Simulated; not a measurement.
How long does r²SCAN take for AlSi2ClF?

AlSi2ClF (SMILES F[Si]#[Si][Al+][Cl]) has 5 atoms, and is taken here with a charge of +1 and with spin multiplicity 1. A run at the r²SCAN-D4/def2-SVP level (86 basis functions) finished in 2.9 s, on 1 thread of an AMD EPYC 7R43 (Zen 3).

Neighbour distances: Al–Cl 2.01 Å, Si–Si 2.25 Å, Al–Si 2.43 Å, Si–F 1.62 Å. Single points, computed with an electronic-structure code. Each run used 1 thread of an AMD EPYC 7R43 (Zen 3).

Method     Basis                    Energy (hartree)  HOMO–LUMO gap (eV)  Wall time  Notes
r²SCAN-D4  def2-SVP (86 functions)  −1380.53852       0.26                2.9 s      no search from other starts
HF         STO-3G (41 functions)    −1362.62856       –                   0.77 s

No cost ratio is given, since the runs differ in settings.

The r²SCAN-D4/def2-SVP run was launched with:
    dft run input.yaml --threads 1 --pin off --max-ram 2610MiB --events-out events.jsonl --progress --plain --runs-dir runs

Times are wall-clock times, each measured once on a shared host, where other jobs can slow it. The program was a development build of December 2026, and later builds may differ in speed. Unless noted, its times include a search for a lower state from other starts. Results belong to these settings; their convergence is not shown here.
